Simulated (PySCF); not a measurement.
# How long does B3LYP take for C3H9NP2?

C3H9NP2 (SMILES [H]P=PN(C)CC) has 15 atoms, and is taken here as neutral and with spin multiplicity 1. An NMR calculation at the B3LYP/pcSseg-1 level (161 basis functions) finished in 13 s in PySCF, on 1 thread of an Intel Xeon Platinum 8488C (Sapphire Rapids).

Neighbour distances include: P–P 2.04 Å, P–N 1.68 Å, C–N 1.44 to 1.45 Å, C–C 1.53 Å. NMR calculations, run with PySCF 2.14.0 (with in-house routines). Settings: pcSseg-1 (161 functions); density fitting. Hardware for each run: 1 thread of an Intel Xeon Platinum 8488C (Sapphire Rapids).
- B3LYP: 13 s; mean C shielding 140.5 ppm, mean H shielding 28.78 ppm, HOMO–LUMO gap 4.06 eV
- PBE0: 13 s; mean C shielding 146.4 ppm, mean H shielding 28.65 ppm, HOMO–LUMO gap 4.41 eV

Times are wall-clock times, each measured once on a shared host, where other jobs can slow it. The results hold for the settings shown, and need not be converged.
